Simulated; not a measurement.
# Mg2HF at 2 levels of theory: results, times and hardware

Mg2HF has 4 atoms, and is taken here as neutral and with spin multiplicity 1. A geometry optimisation at the PBE0-D4/def2-TZVP level (101 basis functions) needed 64 s, on 2 threads of an Arm Neoverse V1. Every run below took under five minutes.

Neighbour distances at the start: Mg–Mg 3.46 Å, Mg–F 2.37 Å, F–H 0.95 Å. Geometry optimisation, run with an electronic-structure code. Settings: def2-TZVP (101 functions). PBE0-D4 took 64 s on 2 threads of an Arm Neoverse V1. Result: energy −500.32478 hartree, dipole 4.03 D.

Neighbour distances at the start: Mg–Mg 2.84 Å, Mg–F 1.77 Å, F–H 0.91 Å. Geometry optimisation, run with an electronic-structure code. Settings: def2-SVP (55 functions). PBE-D4 took 20 s on 2 threads of an Arm Neoverse V1. Result: energy −500.02084 hartree, dipole 2.03 D.

The PBE0-D4/def2-TZVP run was launched with `dft run in.yaml --threads 2 --pin off --events-out ev --progress --plain --max-ram 4352MiB`.

Times are wall-clock times, each measured once on a shared host, where other jobs can slow it. The program was a development build of December 2026, and later builds may differ in speed. Unless noted, its times include a search for a lower state from other starts. Results belong to these settings; their convergence is not shown here.
